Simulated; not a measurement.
# CHBClGe: results and run times by method

CHBClGe (SMILES Cl[B+][CH]=[Ge]) has 5 atoms, and is taken here with a charge of +1 and with spin multiplicity 3, which need not be its ground state. A run at the CCSD(T)/def2-TZVP level (153 basis functions) needed 5.0 min, on 1 thread of an Arm Neoverse V1. Every run below took under ten minutes.

Neighbour distances: Ge–C 2.06 Å, B–Cl 1.65 Å, B–C 1.45 Å, C–H 1.10 Å. Single point, run with an electronic-structure code. Settings: def2-TZVP (153 functions); unrestricted. CCSD(T) (16 frozen orbitals) took 5.0 min on 1 thread of an Arm Neoverse V1. Result: energy −2598.37158 hartree, correlation energy −0.65318 hartree.

Another geometry was used too. Neighbour distances: Ge–C 1.86 Å, B–Cl 1.64 Å, B–C 1.41 Å, C–H 1.10 Å. Single point, computed with an electronic-structure code. Settings: def2-TZVPD (183 functions); unrestricted. PBE0 took 92 s on 1 thread of an Arm Neoverse V1. Result: energy −2599.90957 hartree.

The CCSD(T)/def2-TZVP run was launched with `dft run input.yaml --threads 1 --pin off --max-ram 2610MiB --events-out events.jsonl --progress --plain --runs-dir runs`.

Times are wall-clock times, each measured once on a shared host, where other jobs can slow it. The times of the program are those of a development build of December 2026. Unless noted, its times include a search for a lower state from other starts. The results hold for the settings shown, and need not be converged.
